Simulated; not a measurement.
# C7H14O2P2Pt: results and run times by method

C7H14O2P2Pt has 26 atoms, and is taken here with a charge of +1 and with spin multiplicity 2. A run at the B3LYP-D4/def2-TZVP level (477 basis functions) took 56 s, on 6 threads of an Intel Xeon at 2.5 GHz, building on an earlier run. Every run below took under five minutes.

Neighbour distances include: Pt–P 2.46 Å, Pt–C 1.92 Å, C–P 1.85 to 1.87 Å, C–O 1.17 Å. Single points, run with an electronic-structure code. Settings: core potential. Each one ran with 6 threads of an Intel Xeon at 2.5 GHz.

| Method | Basis | Energy (hartree) | Wall time | Notes |
| --- | --- | --- | --- | --- |
| PBE-D4 | def2-TZVP (477 functions) | −1226.98652 | 32 s | unrestricted; no search from other starts; started from an earlier run |
| B97M-V | def2-mTZVPP (341 functions) | −1227.44912 | 2.7 min | restricted open-shell; also forces |
| B3LYP-D4 | def2-TZVP (477 functions) | −1227.86120 | 56 s | unrestricted; no search from other starts; started from an earlier run |
| PBE0-D4 | def2-TZVP (477 functions) | −1226.99981 | 82 s | unrestricted; no search from other starts |

No ratio to PBE-D4/def2-TZVP is drawn for B97M-V/def2-mTZVPP, B3LYP-D4/def2-TZVP or PBE0-D4/def2-TZVP, because of different settings or a start from an earlier run.

The B3LYP-D4/def2-TZVP run was launched with `dft run in.yaml --threads 6 --pin off --events-out ev --progress --plain --max-ram 7833MiB`.

Times are wall-clock times, each measured once on a shared host, where other jobs can slow it. The times of the program are those of a development build of December 2026. Unless noted, its times include a search for a lower state from other starts. The results hold for the settings shown, and need not be converged.
